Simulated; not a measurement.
# The cost of calculations on SnSeS

The system is a periodic cell of composition SnSeS. A run at the HSE06 level (15 atoms, 2×2×2 k mesh) took 1.7 min, on 4 threads of an Intel Xeon 6975P-C (Granite Rapids). Every run below took under five minutes.

Cell: 15 atoms, space group P1, edges of 5.932, 6.500 and 9.933 Å, angles of 109.1°, 89.8° and 90.1°, 24.13 Å³ per atom. Single points with bands on a path, run with an electronic-structure code. Settings: plane waves to 420 eV with PAW; a 2×2×2 k mesh; no spin polarisation. Each one ran with 4 threads of an Intel Xeon 6975P-C (Granite Rapids).

| Method | Gap (eV) | Pressure (GPa) | Largest force (eV/Å) | Wall time | Notes |
| --- | --- | --- | --- | --- | --- |
| PBE-D3(BJ) | 0.85 | −0.1 | 0.019 | 4.6 s | also forces and stress |
| HSE06 | 1.53 | – | – | 1.7 min |  |

No cost ratio is given, since the runs differ in settings. From PBE-D3(BJ) to HSE06 the gap goes from 0.85 to 1.53 eV.

The HSE06 run was launched with `dft run input.yaml --threads 4 --pin off --max-ram 10240MiB --backend cpu --events-out ev --progress --plain --runs-dir out`.

Each time is the wall time of a single run on a host shared with other jobs, which makes it rough. The times of the program are those of a development build of December 2026. Gaps are read on the k mesh, which can miss the band edges. The results hold for the settings shown, and need not be converged.
